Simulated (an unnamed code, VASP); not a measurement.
# The cost of calculations on ZrSi22O48

The system is a supercell of composition ZrSi22O48. A run at the HSE06 level (71 atoms, 1×1×1 shifted k mesh) took 10 s in the unnamed code, on one NVIDIA GB200 GPU and 8 threads of an Arm Neoverse V2.

Cell: 71 atoms, edges of 9.902, 9.902 and 10.886 Å, angles of 90°, 90° and 120°, 13.02 Å³ per atom. Single point with forces, populations and analysis of states, computed with the unnamed code. Settings: plane waves to 420 eV with PAW; a 1×1×1 shifted k mesh; no spin polarisation; symmetry off. HSE06 took 10 s on one NVIDIA GB200 GPU and 8 threads of an Arm Neoverse V2. Result: gap 6.21 eV, largest force 0.678 eV/Å.

The forces show that the atoms are well away from equilibrium.

Cell: 71 atoms, edges of 9.902, 9.902 and 10.886 Å, angles of 90°, 90° and 120°, 13.02 Å³ per atom. Its atoms' positions may differ from those above. Single point with forces, stress and populations, computed with VASP 6.6.1. Settings: plane waves to 520 eV with PAW (O, Si, Zr_sv); a 1×1×1 shifted k mesh; spin-polarised; symmetry off; PBEsol. Result: pressure 0.8 GPa, largest force 1.345 eV/Å.

The forces show that the atoms are well away from equilibrium. A busy host probably lengthened the run of PBEsol.

The HSE06 run was launched with `dft run in.yaml --threads 8 --pin off --max-ram 118750MiB --runs-dir r --events-out ev --progress --plain --backend cuda --devices 0, --max-vram 170GiB`.

Times are wall-clock times, each measured once on a shared host, where other jobs can slow it. Other jobs may have used the GPU too. The unnamed code was a development build of December 2026, and later builds may differ in speed. Gaps lie between the cell's highest filled and lowest empty level on the k mesh. The 1×1×1 mesh is coarse, and a denser one would cost more. Results belong to these settings; their convergence is not shown here.
